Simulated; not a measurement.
# Timings for C2H9BOSi: LDA, CCSD(T) and more

C2H9BOSi (SMILES B[SiH](C)CO) has 14 atoms, and is taken here as neutral and with spin multiplicity 1. A run at the CCSD(T)/def2-TZVPP level (292 basis functions) took 2.8 min, on 4 threads of an AMD EPYC 9B14. Every run below took under five minutes.

Neighbour distances include: Si–C 1.88 to 1.90 Å, B–Si 2.01 Å, C–O 1.43 Å, Si–H 1.50 Å. Single points, computed with an electronic-structure code. Each run used 4 threads of an AMD EPYC 9B14.

| Method | Basis | Energy (hartree) | Correlation energy (hartree) | HOMO–LUMO gap (eV) | Dipole (D) | Wall time | Notes |
| --- | --- | --- | --- | --- | --- | --- | --- |
| LDA | def2-TZVPP (292 functions) | −468.45193 | – | 2.23 | – | 1.2 s |  |
| BLYP-D4 | def2-TZVPP (292 functions) | −471.16806 | – | 2.47 | – | 2.0 s |  |
| B97M-V | def2-TZVPP (292 functions) | −471.14737 | – | 3.00 | – | 6.5 s |  |
| r²SCAN-D4 | def2-TZVPP (292 functions) | −471.09894 | – | 2.99 | 0.93 | 3.6 s | also forces |
| HSE06-D4 | def2-TZVPP (292 functions) | −470.88066 | – | 4.05 | – | 2.8 s |  |
| LC-ωPBE | def2-TZVPP (292 functions) | −471.03004 | – | 9.91 | – | 2.4 s |  |
| PBE0-D4 | def2-TZVPP (292 functions) | −470.89869 | – | 4.84 | – | 2.5 s |  |
| PBE-QIDH | def2-TZVPP (292 functions) | −470.77992 | – | – | – | 4.8 s | 9 frozen orbitals |
| MP2 | def2-QZVPP (568 functions) | −470.39145 | −0.87531 | – | – | 21 s | 9 frozen orbitals |
| RPA@PBE | def2-TZVPP (292 functions) | −470.85147 | −1.41038 | – | – | 5.5 s | 9 frozen orbitals |
| CCSD(T) | def2-TZVPP (292 functions) | −470.40834 | −0.90976 | – | – | 2.8 min | 9 frozen orbitals |

On like hardware and at like settings, PBE-QIDH/def2-TZVPP took about 3.8 times as long as LDA/def2-TZVPP, RPA@PBE/def2-TZVPP about 4.4 times and CCSD(T)/def2-TZVPP about 140 times. No ratio to LDA/def2-TZVPP is drawn for r²SCAN-D4/def2-TZVPP or MP2/def2-QZVPP, since the runs differ in settings.

The CCSD(T)/def2-TZVPP run was launched with `dft run in.yaml --threads 4 --pin off --events-out ev --progress --plain --max-ram 10444MiB`.

Times are wall-clock times, each measured once on a shared host, where other jobs can slow it. The times of the program are those of a development build of December 2026. Unless noted, its times include a search for a lower state from other starts. The results hold for the settings shown, and need not be converged.
